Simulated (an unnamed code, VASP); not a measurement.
# What PBE and HSE06 cost for PtSeO

The system is a slab of composition PtSeO. A run at the HSE06 level (3 atoms, 6×6×1 k mesh) took 93 s in the unnamed code, on 4 threads of an Arm Neoverse V1.

Cell: 3 atoms, edges of 3.438, 3.438 and 29.296 Å, angles of 90°, 90° and 120°. Single points with forces and stress, run with the unnamed code. Settings: no spin polarisation.

| Method | Basis | k mesh | Gap (eV) | Largest force (eV/Å) | Wall time | Hardware | Notes |
| --- | --- | --- | --- | --- | --- | --- | --- |
| PBE | PAW, 420 eV | 6×6×1 | 0.83 | 0.321 | 1.9 s | 4 threads, Arm Neoverse V1 |  |
| r²SCAN | PAW, 500 eV | 12×12×1 | 1.02 | 0.000 | 25 s | 2 threads, Arm Neoverse V1 | also bands on a path |
| HF | PAW, 420 eV | 6×6×1 | 8.44 | 1.737 | 70 s | 1 × NVIDIA H100 + 2 threads, AMD EPYC 7R13 (Zen 3) | also bands on a path and fields on a grid |
| HSE06 | PAW, 420 eV | 6×6×1 | 1.87 | 0.418 | 93 s | 4 threads, Arm Neoverse V1 |  |
| PBE0 | PAW, 420 eV | 6×6×1 | 2.59 | 0.425 | 31 s | 1 × NVIDIA H100 + 2 threads, AMD EPYC 7R13 (Zen 3) | also bands on a path and fields on a grid |

With matching settings and hardware, HSE06 took about 50 times as long as PBE. No ratio to PBE is drawn for r²SCAN or PBE0, since the runs differ in hardware and settings. The gap is 1.04 eV wider with HSE06 than with PBE.

The cell is the same as above. Single points with forces and stress, computed with VASP 6.6.1. Settings: plane waves to 520 eV with PAW (O, Pt, Se); a 6×6×1 k mesh; no spin polarisation. Each run used 1 MPI rank on an Intel Xeon Platinum 8375C (Ice Lake).

| Method | Gap (eV) | Largest force (eV/Å) |
| --- | --- | --- |
| PBE | 0.82 | 0.338 |
| r²SCAN | 1.01 | 0.043 |
| PBE0 | 2.59 | 0.400 |

From PBE to PBE0 the gap goes from 0.82 to 2.59 eV.

The starting cell is the same as above. Relaxation of the atoms and part of the cell, run with the unnamed code. Settings: plane waves to 420 eV with PAW; a 6×6×1 k mesh; no spin polarisation. HSE06 took 1.9 min on one NVIDIA H100 GPU and 2 threads of an AMD EPYC 7R13 (Zen 3). Result: gap 1.82 eV.

Another structure of this composition, at the start: 3 atoms, edges of 3.962, 3.962 and 29.706 Å, angles of 90°, 90° and 120°. Relaxations of the atoms and part of the cell, run with the unnamed code. Further output: fields on a grid. Settings: a 6×6×1 k mesh; no spin polarisation. Each run used one NVIDIA H100 GPU and 2 threads of an AMD EPYC 7R13 (Zen 3).

| Method | Basis | Gap (eV) | Wall time |
| --- | --- | --- | --- |
| PBEsol | PAW, 420 eV | 1.36 | 9.4 s |
| r²SCAN | PAW, 500 eV | 1.37 | 9.2 s |

No cost ratio is given, since the runs differ in settings.

The HSE06 (single point) run was launched with `dft run input.yaml --threads 4 --pin off --max-ram 4608MiB --backend cpu --events-out ev --progress --plain --runs-dir out`.

Each time is the wall time of a single run on a host shared with other jobs, which makes it rough. Other jobs may have used the GPU too. The times of the unnamed code are those of a development build of December 2026. Gaps lie between the cell's highest filled and lowest empty level on the k mesh. Results belong to these settings; their convergence is not shown here.
